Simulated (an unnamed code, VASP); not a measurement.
What PBE and HSE06 cost for Sn2TeSe

The system is a crystal of composition Sn2TeSe. A run at the HSE06 level (4 atoms, 4×4×4 k mesh) needed 20 s in the unnamed code, on 4 threads of an Intel Xeon 6975P-C (Granite Rapids).

Cell: 4 atoms, space group R-3m, edges of 7.560 Å, angles of 33.7°, 29.62 Å³ per atom. Single points with forces and stress, run with the unnamed code. Settings: no spin polarisation.

Method  Basis        k mesh  Gap (eV)  Pressure (GPa)  Largest force (eV/Å)  Wall time  Hardware                                                Notes
PBE     PAW, 420 eV  8×8×8   0.22      1.0             0.011                 6.1 s      2 threads, Intel Xeon Platinum 8488C (Sapphire Rapids)  also bands on a path
r²SCAN  PAW, 500 eV  6×6×6   0.08      0.0             0.002                 2.7 s      4 threads, Intel Xeon 6975P-C (Granite Rapids)
HSE06   PAW, 420 eV  4×4×4   0.06      −0.6            0.051                 20 s       4 threads, Intel Xeon 6975P-C (Granite Rapids)

No ratio to PBE is drawn for r²SCAN or HSE06, since the runs differ in hardware and settings.

Starting cell: 4 atoms, space group R-3m, edges of 7.613 Å, angles of 33.7°, 30.18 Å³ per atom. Relaxation of cell and atoms, computed with VASP 6.6.1. Settings: plane waves to 600 eV with PAW (Se, Sn_d, Te); a 6×6×6 k mesh; no spin polarisation; r²SCAN. Result: relaxed volume 29.63 Å³/atom, gap 0.08 eV.

The HSE06 run was launched with:
    dft run input.yaml --threads 4 --pin off --max-ram 3686MiB --backend cpu --events-out ev --progress --plain --runs-dir out

Each time is the wall time of a single run on a shared host, where other jobs can slow it. The times of the unnamed code are those of a development build of December 2026. Gaps are read on the k mesh, which can miss the band edges. Results belong to these settings; their convergence is not shown here.
